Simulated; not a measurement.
# Timings for Ga2GeH3: r²SCAN and PBE0

Ga2GeH3 (SMILES [Ga][GeH2][GaH+]) has 6 atoms, and is taken here with a charge of +1 and with spin multiplicity 3, which need not be its ground state. A run at the PBE0/def2-TZVPD level (189 basis functions) needed 41 s, on 2 threads of an Arm Neoverse V2. Every run below took under a minute.

Neighbour distances: Ga–Ge 2.44 to 2.84 Å, Ge–H 1.56 Å, Ga–H 1.57 Å. Single point, computed with an electronic-structure code. Settings: def2-TZVPD (189 functions); unrestricted. PBE0 took 41 s on 2 threads of an Arm Neoverse V2. Result: energy −5927.40438 hartree.

Another geometry was used too. Neighbour distances: Ga–Ge 2.39 to 2.76 Å, Ge–H 1.55 Å, Ga–H 1.56 Å. Single point, run with an electronic-structure code. Settings: def2-SVP (111 functions); unrestricted; no search from other starts. r²SCAN-D4 took 5.4 s on 2 threads of an Arm Neoverse V2. Result: energy −5927.39690 hartree.

The PBE0/def2-TZVPD run was launched with `dft run input.yaml --threads 2 --pin off --max-ram 4350MiB --events-out events.jsonl --progress --plain --runs-dir runs`.

Times are wall-clock times, each measured once on a host shared with other jobs, which makes it rough. The program was a development build of December 2026, and later builds may differ in speed. Unless noted, its times include a search for a lower state from other starts. The results hold for the settings shown, and need not be converged.
